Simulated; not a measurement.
# SiO2: results and run times by method

The system is a crystal of composition SiO2. A relaxation of the atoms and part of the cell at the r²SCAN level (12 atoms, 4×4×1 k mesh) needed 14 s, on 4 threads of an Intel Xeon 6975P-C (Granite Rapids). Every run below took under a minute.

Starting cell: 12 atoms, space group P6/mmm, edges of 5.310, 5.310 and 18.000 Å, angles of 90°, 90° and 120°, 36.63 Å³ per atom. Relaxations of the atoms and part of the cell, computed with an electronic-structure code. Settings: a 4×4×1 k mesh; no spin polarisation.
- BLYP (plane waves to 420 eV with PAW): 5.6 s on 4 threads of an Intel Xeon Platinum 8488C (Sapphire Rapids); relaxed volume 36.87 Å³/atom, gap 5.49 eV
- PBE (plane waves to 420 eV with PAW): 8.8 s on 4 threads of an Intel Xeon Platinum 8488C (Sapphire Rapids); relaxed volume 36.59 Å³/atom, gap 5.49 eV
- r²SCAN (plane waves to 500 eV with PAW): 14 s on 4 threads of an Intel Xeon 6975P-C (Granite Rapids); relaxed volume 36.04 Å³/atom, gap 6.22 eV

No ratio to PBE is drawn for r²SCAN, since the runs differ in hardware and settings.

The r²SCAN run was launched with `dft run input.yaml --threads 4 --pin off --max-ram 16384MiB --backend cpu --events-out ev --progress --plain --runs-dir out`.

Times are wall-clock times, each measured once on a host shared with other jobs, which makes it rough. The times of the program are those of a development build of December 2026. Gaps are read on the k mesh, which can miss the band edges. Results belong to these settings; their convergence is not shown here.
